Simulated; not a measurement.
# Timings for CH4BN: PBE, CCSD(T) and more

CH4BN has 7 atoms, and is taken here as neutral and with spin multiplicity 1. A run at the CCSD(T)/def2-TZVPP level (149 basis functions) took 11 s, on 2 threads of an Arm Neoverse V2. Every run below took under a minute.

Neighbour distances include: C–N 1.40 Å, B–C 1.39 Å, N–H 1.01 Å, C–H 1.10 Å. Single points, run with an electronic-structure code. Settings: def2-TZVPP (149 functions). Each run used 2 threads of an Arm Neoverse V2.

| Method | Energy (hartree) | Correlation energy (hartree) | HOMO–LUMO gap (eV) | Wall time | Notes |
| --- | --- | --- | --- | --- | --- |
| PBE-D4 | −119.90797 | – | – | 1.0 s |  |
| r²SCAN-D4 | −119.99356 | – | – | 2.1 s |  |
| B3LYP-D4 | −120.08595 | – | – | 1.1 s |  |
| PBE0-D4 | −119.91971 | – | 3.89 | 1.2 s |  |
| ωB97M-V | −120.01174 | – | – | 4.0 s |  |
| CCSD(T) | −119.80103 | −0.51538 | – | 11 s | 3 frozen orbitals |

With matching settings and hardware, r²SCAN-D4 took about 2.1 times as long as PBE-D4, ωB97M-V about 4.0 times and CCSD(T) about 11 times.

The CCSD(T) run was launched with `dft run in.yaml --threads 2 --pin off --events-out ev --progress --plain --max-ram 4352MiB`.

Each time is the wall time of a single run on a shared host, where other jobs can slow it. The program was a development build of December 2026, and later builds may differ in speed. Unless noted, its times include a search for a lower state from other starts. Results belong to these settings; their convergence is not shown here.
